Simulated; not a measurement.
# Timings for ClF3: PBE, PBE0 and more

The system is a crystal of composition ClF3. A run at the PBE0 level (16 atoms, 2×4×4 k mesh) finished in 56 s, on 6 threads of an Intel Xeon 6975P-C (Granite Rapids). Every run below took under ten minutes.

Starting cell: 16 atoms, space group Pnma, edges of 8.820, 6.090 and 4.520 Å, angles of 90°, 15.17 Å³ per atom. Relaxations of cell and atoms, computed with an electronic-structure code. Settings: no spin polarisation.

| Method | Basis | k mesh | Relaxed volume (Å³/atom) | Gap (eV) | Wall time | Hardware |
| --- | --- | --- | --- | --- | --- | --- |
| PBE | PAW, 420 eV | 2×4×4 | 18.22 | 2.64 | 5.1 min | 1 thread, Arm Neoverse V2 |
| r²SCAN | PAW (an earlier set), 500 eV | 4×4×6 | 14.89 | 3.30 | 45 s | 6 threads, Intel Xeon 6975P-C (Granite Rapids) |

No ratio is drawn from the two times, since the runs differ in hardware and settings.

Another cell: 16 atoms, space group Pnma, edges of 8.752, 6.092 and 4.468 Å, angles of 90°, 14.89 Å³ per atom. Single point with forces, stress, DOS, Bader charges, populations and fields on a grid, computed with an electronic-structure code. Settings: plane waves to 420 eV with PAW (an earlier set); a 2×4×4 k mesh; no spin polarisation. PBE0 took 56 s on 6 threads of an Intel Xeon 6975P-C (Granite Rapids). Result: gap 5.76 eV, pressure −1.4 GPa, largest force 0.744 eV/Å.

The forces show that the atoms are well away from equilibrium.

The PBE0 run was launched with `dft run input.yaml --threads 6 --pin off --max-ram 14336MiB --backend cpu --events-out ev --progress --plain --runs-dir out`.

Times are wall-clock times, each measured once on a shared host, where other jobs can slow it. The program was a development build of December 2026, and later builds may differ in speed. Gaps are read on the k mesh, which can miss the band edges. The results hold for the settings shown, and need not be converged.
